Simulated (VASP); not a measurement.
The cost of calculations on Mg3MoS2

The system is an interface cell of composition Mg3MoS2. A run at the r²SCAN level (6 atoms, 12×12×1 k mesh) finished in 16 min in VASP, with 1 MPI rank on an AMD EPYC (Zen 5).

Cell: 6 atoms, edges of 3.141, 3.141 and 25.473 Å, angles of 90°, 90° and 120°. Single point with forces and stress, run with VASP 6.6.1. Settings: plane waves to 520 eV with PAW (Mg, Mo_sv, S); a 12×12×1 k mesh; no spin polarisation. PBEsol took 3.2 min with 1 MPI rank on an AMD EPYC 9R45 (Zen 5). Result: no gap, largest force 0.007 eV/Å.

Another structure of this composition: 6 atoms, edges of 3.183, 3.183 and 25.179 Å, angles of 90°, 90° and 120°. Single point with forces and stress, computed with VASP 6.6.1. Settings: plane waves to 580 eV with PAW (Mg, Mo_sv, S); a 12×12×1 k mesh; no spin polarisation. r²SCAN took 16 min with 1 MPI rank on an AMD EPYC (Zen 5). Result: no gap, largest force 0.023 eV/Å.

The time of r²SCAN includes a first step with PBE, which took 4.0 min.

Each step of the r²SCAN run was launched with:
    mpirun -np 1 vasp_std > vasp.out

Each time is the wall time of a single run on a shared host, where other jobs can slow it. The results hold for the settings shown, and need not be converged.
